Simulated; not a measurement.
# The cost of calculations on C5H6F4O4Ti

C5H6F4O4Ti (SMILES CC1=CC(C(F)(F)F)=[O+][Ti-]([OH])([OH])([F])[O]1) has 20 atoms, and is taken here as neutral and with spin multiplicity 1. A run at the CCSD(T)/def2-TZVPP level (551 basis functions) took 1.7 min, on one NVIDIA H100 GPU and 11 threads of an AMD EPYC 7R13 (Zen 3). Every run below took under five minutes.

Neighbour distances include: Ti–F 1.77 Å, Ti–O 1.78 to 2.07 Å, C–F 1.33 Å, C–O 1.25 to 1.27 Å. Single points, computed with an electronic-structure code. Each run used one NVIDIA H100 GPU and 11 threads of an AMD EPYC 7R13 (Zen 3).

| Method | Basis | Energy (hartree) | Correlation energy (hartree) | HOMO–LUMO gap (eV) | Dipole (D) | Wall time | Notes |
| --- | --- | --- | --- | --- | --- | --- | --- |
| LDA | def2-TZVPP (551 functions) | −1736.13377 | – | 3.40 | – | 2.6 s |  |
| BLYP-D4 | def2-TZVPP (551 functions) | −1744.48677 | – | 3.43 | – | 2.5 s |  |
| B97M-V | def2-TZVPP (551 functions) | −1744.11333 | – | 3.88 | – | 3.8 s |  |
| r²SCAN-D4 | def2-TZVPP (551 functions) | −1744.12561 | – | 3.78 | 4.80 | 3.2 s | also forces |
| HSE06-D4 | def2-TZVPP (551 functions) | −1743.37789 | – | 4.64 | – | 3.0 s |  |
| LC-ωPBE | def2-TZVPP (551 functions) | −1743.81772 | – | 10.09 | – | 3.1 s |  |
| PBE0-D4 | def2-TZVPP (551 functions) | −1743.42651 | – | 5.41 | – | 2.7 s |  |
| PBE-QIDH | def2-TZVPP (551 functions) | −1743.17060 | – | – | – | 4.3 s | 18 frozen orbitals |
| MP2 | def2-QZVPP (1014 functions) | −1742.55100 | −3.41596 | – | – | 6.5 s | 18 frozen orbitals |
| RPA@PBE | def2-TZVPP (551 functions) | −1743.65256 | −4.81597 | – | – | 8.5 s | 18 frozen orbitals |
| CCSD(T) | def2-TZVPP (551 functions) | −1742.38956 | −3.30845 | – | – | 1.7 min | 18 frozen orbitals |

No ratio to LDA/def2-TZVPP is drawn for the higher levels, because of different settings or a GPU on a shared host.

The CCSD(T)/def2-TZVPP run was launched with `dft run in.yaml --threads 11 --pin off --events-out ev --progress --plain --max-ram 110592MiB --backend cuda --devices 0, --max-vram 75GiB`.

Times are wall-clock times, each measured once on a host shared with other jobs, which makes it rough. The program was a development build of December 2026, and later builds may differ in speed. Unless noted, its times include a search for a lower state from other starts. Results belong to these settings; their convergence is not shown here.
